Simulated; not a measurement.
# AlICl2: results and run times by method

AlICl2 has 4 atoms, and is taken here as neutral and with spin multiplicity 3, which need not be its ground state. A run at the PBE0-D4/def2-TZVP level (161 basis functions) took 10 s, on 4 threads of an Arm Neoverse V1. Every run below took under a minute.

Neighbour distances: Al–I 2.44 Å, Al–Cl 2.08 Å. Single points, computed with an electronic-structure code. Settings: def2-TZVP (161 functions); unrestricted; no search from other starts; core potential. Each one ran with 4 threads of an Arm Neoverse V1.
- PBE-D4 (started from an earlier run): 3.1 s; energy −1460.08210 hartree
- r²SCAN-D4 (started from an earlier run): 9.5 s; energy −1460.62535 hartree
- PBE0-D4: 10 s; energy −1460.19171 hartree

No ratio to PBE-D4 is drawn for r²SCAN-D4 or PBE0-D4, because of different settings or a start from an earlier run.

The PBE0-D4 run was launched with `dft run in.yaml --threads 4 --pin off --events-out ev --progress --plain --max-ram 3916MiB`.

Times are wall-clock times, each measured once on a host shared with other jobs, which makes it rough. The program was a development build of December 2026, and later builds may differ in speed. The results hold for the settings shown, and need not be converged.
